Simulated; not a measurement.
# CH3BGeO: results and run times by method

CH3BGeO has 7 atoms, and is taken here as neutral and with spin multiplicity 1. A run at the CCSD(T)/def2-TZVPP level (183 basis functions) needed 79 s, on 2 threads of an Arm Neoverse V1. Every run below took under five minutes.

Neighbour distances include: B–Ge 1.90 Å, C–O 1.14 Å, B–C 1.46 Å, Ge–H 1.53 Å. Single points, run with an electronic-structure code. Each one ran with 2 threads of an Arm Neoverse V1.

| Method | Basis | Energy (hartree) | Correlation energy (hartree) | HOMO–LUMO gap (eV) | Dipole (D) | Wall time | Notes |
| --- | --- | --- | --- | --- | --- | --- | --- |
| LDA | def2-TZVPP (183 functions) | −2212.66508 | – | 2.37 | – | 1.3 s |  |
| BLYP-D4 | def2-TZVPP (183 functions) | −2217.04255 | – | 2.36 | – | 2.2 s |  |
| B97M-V | def2-TZVPP (183 functions) | −2216.60825 | – | 2.63 | – | 9.0 s |  |
| r²SCAN-D4 | def2-TZVPP (183 functions) | −2216.92083 | – | 2.63 | 0.99 | 5.5 s | also forces |
| BHLYP-D4 | def2-TZVPP (183 functions) | −2216.90544 | – | 5.41 | – | 3.0 s |  |
| HSE06-D4 | def2-TZVPP (183 functions) | −2216.57194 | – | 3.17 | – | 3.6 s |  |
| PBE0-D4 | def2-TZVPP (183 functions) | −2216.57856 | – | 3.92 | – | 3.1 s |  |
| PBE-QIDH | def2-TZVPP (183 functions) | −2216.21721 | – | – | – | 5.5 s | 12 frozen orbitals |
| MP2 | def2-QZVPP (350 functions) | −2215.61323 | −1.03665 | – | – | 21 s | 12 frozen orbitals |
| RPA@PBE | def2-TZVPP (183 functions) | −2215.63695 | −1.17043 | – | – | 7.0 s | 12 frozen orbitals |
| CCSD(T) | def2-TZVPP (183 functions) | −2215.31737 | −0.78878 | – | – | 79 s | 12 frozen orbitals |

On like hardware and at like settings, PBE-QIDH/def2-TZVPP took about 4.2 times as long as LDA/def2-TZVPP, RPA@PBE/def2-TZVPP about 5.4 times and CCSD(T)/def2-TZVPP about 60 times. No ratio to LDA/def2-TZVPP is drawn for r²SCAN-D4/def2-TZVPP or MP2/def2-QZVPP, since the runs differ in settings.

The CCSD(T)/def2-TZVPP run was launched with `dft run in.yaml --threads 2 --pin off --events-out ev --progress --plain --max-ram 4352MiB`.

Times are wall-clock times, each measured once on a host shared with other jobs, which makes it rough. The times of the program are those of a development build of December 2026. Unless noted, its times include a search for a lower state from other starts. The results hold for the settings shown, and need not be converged.
